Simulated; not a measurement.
# How long does CCSDT(Q) take for HfOF?

HfOF has 3 atoms, and is taken here with a charge of +1 and with spin multiplicity 5, which need not be its ground state. A run at the CCSDT(Q)/def2-SVP level (60 basis functions) finished in 62 s, on one NVIDIA H100 GPU and 2 threads of an AMD EPYC 7R13 (Zen 3). Every run below took under five minutes.

Neighbour distances: Hf–F 1.91 Å, Hf–O 2.00 Å. Single points, computed with an electronic-structure code. Settings: def2-SVP (60 functions); unrestricted; core potential.

| Method | Energy (hartree) | Correlation energy (hartree) | Wall time | Hardware | Notes |
| --- | --- | --- | --- | --- | --- |
| LDA | −221.15432 | – | 7.5 s | 1 thread, AMD EPYC 7R13 (Zen 3) |  |
| PBE | −222.31935 | – | 17 s | 1 thread, AMD EPYC 7R13 (Zen 3) |  |
| r²SCAN | −222.41579 | – | 39 s | 1 thread, AMD EPYC 7R13 (Zen 3) | also forces |
| HF | −221.28053 | – | 2.9 s | 1 thread, AMD EPYC 7R13 (Zen 3) |  |
| B3LYP | −222.47951 | – | 6.0 s | 1 thread, AMD EPYC 7R13 (Zen 3) |  |
| PBE0 | −222.27856 | – | 6.5 s | 1 thread, AMD EPYC 7R13 (Zen 3) | also forces |
| ωB97M-V | −222.33329 | – | 37 s | 1 thread, AMD EPYC 7R13 (Zen 3) | also forces |
| B2PLYP | −222.16088 | – | 8.0 s | 1 thread, AMD EPYC 7R13 (Zen 3) | 6 frozen orbitals |
| RPA@PBE | −221.81007 | −0.63191 | 20 s | 1 thread, AMD EPYC 7R13 (Zen 3) | 6 frozen orbitals |
| CCSDT(Q) | −221.63871 | −0.35817 | 62 s | 1 × NVIDIA H100 + 2 threads, AMD EPYC 7R13 (Zen 3) | 6 frozen orbitals |

No ratio to PBE is drawn for the higher levels, because of different hardware or settings or searches for a lower state.

The CCSDT(Q) run was launched with `dft run in.yaml --threads 2 --pin off --events-out ev --progress --plain --max-ram 24576MiB --backend cuda --devices 0, --max-vram 18GiB`.

Times are wall-clock times, each measured once on a host shared with other jobs, which makes it rough. Other jobs may have used the GPU too. The program was a development build of December 2026, and later builds may differ in speed. Unless noted, its times include a search for a lower state from other starts. The results hold for the settings shown, and need not be converged.
